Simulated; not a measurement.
# The cost of calculations on CuSbPH2

CuSbPH2 has 5 atoms, and is taken here with a charge of −1 and with spin multiplicity 1. A run at the r²SCAN-D4/def2-SVPD level (106 basis functions) finished in 3.9 s, on 2 threads of an Arm Neoverse V1. Every run below took under ten seconds.

Neighbour distances: Sb–P 2.41 Å, Cu–P 2.26 Å, Cu–H 1.52 Å, P–H 1.38 Å. Single points, computed with an electronic-structure code. Each run used 2 threads of an Arm Neoverse V1.
- r²SCAN-D4 (def2-SVPD, 106 functions; no search from other starts; core potential): 3.9 s; energy −2223.09508 hartree
- HF (STO-3G, 56 functions): 5.4 s; energy −8209.61762 hartree

No cost ratio is given, since the runs differ in settings.

The r²SCAN-D4/def2-SVPD run was launched with `dft run input.yaml --threads 2 --pin off --max-ram 4350MiB --events-out events.jsonl --progress --plain --runs-dir runs`.

Each time is the wall time of a single run on a host shared with other jobs, which makes it rough. The times of the program are those of a development build of December 2026. Unless noted, its times include a search for a lower state from other starts. The results hold for the settings shown, and need not be converged.
